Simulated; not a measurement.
# Timings for AlSnSiNH6: HF and r²SCAN

AlSnSiNH6 has 10 atoms, and is taken here as neutral and with spin multiplicity 1. A run at the r²SCAN-D4/def2-SVP level (106 basis functions) finished in 1.4 s, on 2 threads of an Intel Xeon 6975P-C (Granite Rapids).

Neighbour distances include: Al–Sn 2.78 Å, Al–Si 2.83 Å, Si–N 1.59 Å, Al–H 1.55 to 1.75 Å. No bond of normal length joins AlSnSiNH5 and H, which come within 2.14 Å. Single points, run with an electronic-structure code. Hardware for each run: 2 threads of an Intel Xeon 6975P-C (Granite Rapids).

| Method | Basis | Energy (hartree) | HOMO–LUMO gap (eV) | Wall time | Notes |
| --- | --- | --- | --- | --- | --- |
| r²SCAN-D4 | def2-SVP (106 functions) | −804.19060 | 1.98 | 1.4 s | no search from other starts; core potential |
| HF | STO-3G (56 functions) | −6544.73587 | – | 0.40 s |  |

No cost ratio is given, since the runs differ in settings.

The r²SCAN-D4/def2-SVP run was launched with `dft run input.yaml --threads 2 --pin off --max-ram 4350MiB --events-out events.jsonl --progress --plain --runs-dir runs`.

Each time is the wall time of a single run on a host shared with other jobs, which makes it rough. The program was a development build of December 2026, and later builds may differ in speed. Unless noted, its times include a search for a lower state from other starts. The results hold for the settings shown, and need not be converged.
